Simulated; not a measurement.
CH5Si2 at 2 levels of theory: results, times and hardware

CH5Si2 has 8 atoms, and is taken here with a charge of −1 and with spin multiplicity 1. A run at the CCSD(T)/def2-SVPD level (108 basis functions) finished in 3.9 s, on 2 threads of an Arm Neoverse V2.

Neighbour distances: Si–Si 2.63 Å, Si–C 1.94 Å, Si–H 1.55 to 1.72 Å, C–H 1.10 Å. Single points, run with an electronic-structure code. Each run used 2 threads of an Arm Neoverse V2.

Method   Basis                        Energy (hartree)  Correlation energy (hartree)  Wall time  Notes
MP2      def2-TZVPPD (218 functions)  −619.05713        −0.44012                      3.3 s      11 frozen orbitals
CCSD(T)  def2-SVPD (108 functions)    −618.81466        −0.44046                      3.9 s      11 frozen orbitals

No ratio is drawn from the two times, since the runs differ in settings.

The CCSD(T)/def2-SVPD run was launched with:
    dft run input.yaml --threads 2 --pin off --max-ram 4350MiB --events-out events.jsonl --progress --plain --runs-dir runs

Each time is the wall time of a single run on a host shared with other jobs, which makes it rough. The times of the program are those of a development build of December 2026. Unless noted, its times include a search for a lower state from other starts. The results hold for the settings shown, and need not be converged.
